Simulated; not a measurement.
# Timings for C4H6FNSi: r²SCAN, CCSD(T) and more

C4H6FNSi (SMILES F[SiH2]n1cccc1) has 13 atoms, and is taken here as neutral and with spin multiplicity 1. A run at the CCSD(T)/def2-SVP level (132 basis functions) needed 29 s, on 4 threads of an Arm Neoverse N1.

Neighbour distances include: Si–F 1.64 Å, Si–N 1.76 Å, C–N 1.40 Å, C–C 1.38 to 1.43 Å. Single points, computed with an electronic-structure code. Each run used 4 threads of an Arm Neoverse N1.
- MP2 (def2-TZVPP, 312 functions; 11 frozen orbitals): 13 s; energy −599.20405 hartree, correlation energy −1.21197 hartree
- CCSD(T) (def2-SVP, 132 functions; 11 frozen orbitals): 29 s; energy −598.57528 hartree, correlation energy −1.05072 hartree

No cost ratio is given, since the runs differ in settings.

Another geometry was used too. Neighbour distances include: Si–F 1.60 Å, Si–N 1.74 Å, C–N 1.37 Å, C–C 1.36 to 1.42 Å. Single point, run with an electronic-structure code. Settings: def2-SVP (132 functions); no search from other starts. r²SCAN-D4 took 2.8 s on 4 threads of an Arm Neoverse N1. Result: energy −599.67032 hartree.

The CCSD(T)/def2-SVP run was launched with `dft run input.yaml --threads 4 --pin off --max-ram 7830MiB --events-out events.jsonl --progress --plain --runs-dir runs`.

Each time is the wall time of a single run on a shared host, where other jobs can slow it. The program was a development build of December 2026, and later builds may differ in speed. Unless noted, its times include a search for a lower state from other starts. Results belong to these settings; their convergence is not shown here.
